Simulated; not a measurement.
# Timings for Cu2Cl2: PBE, CCSD(T) and more

Cu2Cl2 has 4 atoms, and is taken here with a charge of −1 and with spin multiplicity 4, which need not be its ground state. A run at the CCSD(T)/def2-SVPD level (122 basis functions) took 40 s, on 4 threads of an Intel Xeon at 2.5 GHz, building on an earlier run. Every run below took under five minutes.

Neighbour distances: Cu–Cu 2.46 Å, Cu–Cl 2.22 to 2.31 Å. Single points, computed with an electronic-structure code. Settings: unrestricted; no search from other starts. Each run used 4 threads of an Intel Xeon at 2.5 GHz.

| Method | Basis | Energy (hartree) | Correlation energy (hartree) | Wall time | Notes |
| --- | --- | --- | --- | --- | --- |
| PBE-D4 | def2-TZVPD (188 functions) | −4200.72679 | – | 7.0 s | started from an earlier run |
| r²SCAN-D4 | def2-TZVPD (188 functions) | −4201.50254 | – | 17 s | started from an earlier run |
| HF | STO-3G (54 functions) | −4150.25086 | – | 8.0 s |  |
| HSE06-D4 | def2-TZVPD (188 functions) | −4200.75601 | – | 22 s | started from an earlier run |
| LC-ωPBE | def2-TZVPD (188 functions) | −4200.87859 | – | 24 s | started from an earlier run |
| PBE0-D4 | def2-TZVPD (188 functions) | −4200.77713 | – | 22 s | started from an earlier run |
| MP2 | def2-TZVPD (188 functions) | −4198.16074 | −1.13838 | 16 s | 28 frozen orbitals; started from an earlier run |
| CCSD(T) | def2-SVPD (122 functions) | −4197.12497 | −0.85555 | 40 s | 28 frozen orbitals; started from an earlier run |

No ratio to PBE-D4/def2-TZVPD is drawn for the higher levels, because of different settings or a start from an earlier run. The highest filled level lies above zero in at least one run, where the extra charge is then held only by the finite basis. ⟨S²⟩ of the unrestricted determinant reaches 5.82, against 3.75 for a pure spin state.

Another geometry was used too. Neighbour distances: Cu–Cu 2.19 Å, Cu–Cl 2.03 to 2.35 Å. The geometry need not be a minimum. Single point, run with an electronic-structure code. Settings: aug-cc-pVDZ (172 functions); unrestricted. RPA@r²SCAN (20 frozen orbitals) took 2.7 min on 4 threads of an Intel Xeon at 2.5 GHz. Result: energy −4199.04568 hartree, correlation energy −2.16045 hartree.

The CCSD(T)/def2-SVPD run was launched with `dft run in.yaml --threads 4 --pin off --events-out ev --progress --plain --max-ram 4787MiB`.

Times are wall-clock times, each measured once on a host shared with other jobs, which makes it rough. The program was a development build of December 2026, and later builds may differ in speed. Unless noted, its times include a search for a lower state from other starts. The results hold for the settings shown, and need not be converged.
